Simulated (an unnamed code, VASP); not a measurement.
# SnSe: results and run times by method

The system is a crystal of composition SnSe. A relaxation of cell and atoms at the r²SCAN level (4 atoms, 6×6×6 k mesh) finished in 2.1 min in the unnamed code, on 1 thread of an Arm Neoverse V2.

Starting cell: 4 atoms, space group P4/nmm, edges of 5.102, 5.102 and 4.502 Å, angles of 90°, 29.30 Å³ per atom. Relaxation of cell and atoms, run with the unnamed code. Settings: plane waves to 500 eV with PAW; a 6×6×6 k mesh; no spin polarisation. r²SCAN took 2.1 min on 1 thread of an Arm Neoverse V2. Result: relaxed volume 29.24 Å³/atom, gap 0.52 eV.

Starting cell: 4 atoms, space group P4/nmm, edges of 4.506, 4.506 and 5.693 Å, angles of 90°, 28.90 Å³ per atom. Relaxation of cell and atoms, computed with VASP 6.6.1. Settings: plane waves to 600 eV with PAW (Se, Sn_d); a 4×4×4 k mesh; no spin polarisation; PBE. Result: relaxed volume 30.46 Å³/atom, gap 0.84 eV.

A busy host probably lengthened the run of PBE.

The r²SCAN run was launched with `dft run input.yaml --threads 1 --pin off --max-ram 3072MiB --backend cpu --events-out ev --progress --plain --runs-dir out`.

Times are wall-clock times, each measured once on a shared host, where other jobs can slow it. The unnamed code was a development build of December 2026, and later builds may differ in speed. Gaps are read on the k mesh, which can miss the band edges. The results hold for the settings shown, and need not be converged.
